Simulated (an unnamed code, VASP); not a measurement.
# The cost of calculations on Tl2PbCl4

The system is a crystal of composition Tl2PbCl4. A relaxation of cell and atoms at the r²SCAN+rVV10 level (7 atoms, 4×4×6 k mesh) took 51 s in the unnamed code, on 4 threads of an AMD EPYC 7R43 (Zen 3).

Starting cell: 7 atoms, space group P4/mmm, edges of 7.631, 7.631 and 3.867 Å, angles of 90°, 32.17 Å³ per atom. Relaxation of cell and atoms, computed with the unnamed code. Further output: fields on a grid. Settings: plane waves to 500 eV with PAW; a 4×4×6 k mesh; no spin polarisation. r²SCAN+rVV10 took 51 s on 4 threads of an AMD EPYC 7R43 (Zen 3). Result: relaxed volume 32.34 Å³/atom, gap 0.41 eV.

The cell is the same as at the start above. Single point with forces and stress, computed with VASP 6.6.1. Settings: plane waves to 520 eV with PAW (Cl, Pb_d, Tl_d); a 4×4×6 k mesh; no spin polarisation; PBEsol. Result: gap 0.28 eV, pressure −0.1 GPa.

The r²SCAN+rVV10 run was launched with `dft run input.yaml --threads 4 --pin off --max-ram 4608MiB --backend cpu --events-out ev --progress --plain --runs-dir out`.

Each time is the wall time of a single run on a shared host, where other jobs can slow it. The times of the unnamed code are those of a development build of December 2026. Gaps are read on the k mesh, which can miss the band edges. The results hold for the settings shown, and need not be converged.
